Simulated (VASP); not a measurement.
# CsPbBr3: results and run times by method

The system is a periodic cell of composition CsPbBr3. A run at the HSE06 level (40 atoms, 1×1×1 k mesh) finished in 6.9 min in VASP, on one NVIDIA H100 GPU and 1 MPI rank on an Intel Xeon Platinum 8481C (Sapphire Rapids).

Cell: 40 atoms, edges of 11.602 Å, angles of 90°, 39.04 Å³ per atom. Single points with forces and stress, run with VASP 6.6.1. Settings: no spin polarisation.
- PBEsol (plane waves to 500 eV with PAW (Br, Cs_sv, Pb_d); 1×1×1 shifted mesh; symmetry off): 8.5 min with 1 MPI rank on an Intel Xeon 6975P-C (Granite Rapids); gap 3.10 eV, pressure 0.0 GPa, largest force 0.024 eV/Å
- HSE06 (plane waves to 520 eV with PAW (Br, Cs_sv, Pb_d); 1×1×1 mesh; PRECFOCK = Fast): 6.9 min on one NVIDIA H100 GPU and 1 MPI rank on an Intel Xeon Platinum 8481C (Sapphire Rapids); gap 2.66 eV, pressure 2.1 GPa, largest force 0.252 eV/Å

No cost ratio is given, since the runs differ in hardware and settings. The time of HSE06 includes a first step with PBE, which took 67 s.

Each step of the HSE06 run was launched with `mpirun -np 1 vasp_gam > vasp.out`.

Times are wall-clock times, each measured once on a shared host, where other jobs can slow it. Other jobs may have used the GPU too. Gaps are read on the k mesh, which can miss the band edges. Results belong to these settings; their convergence is not shown here.
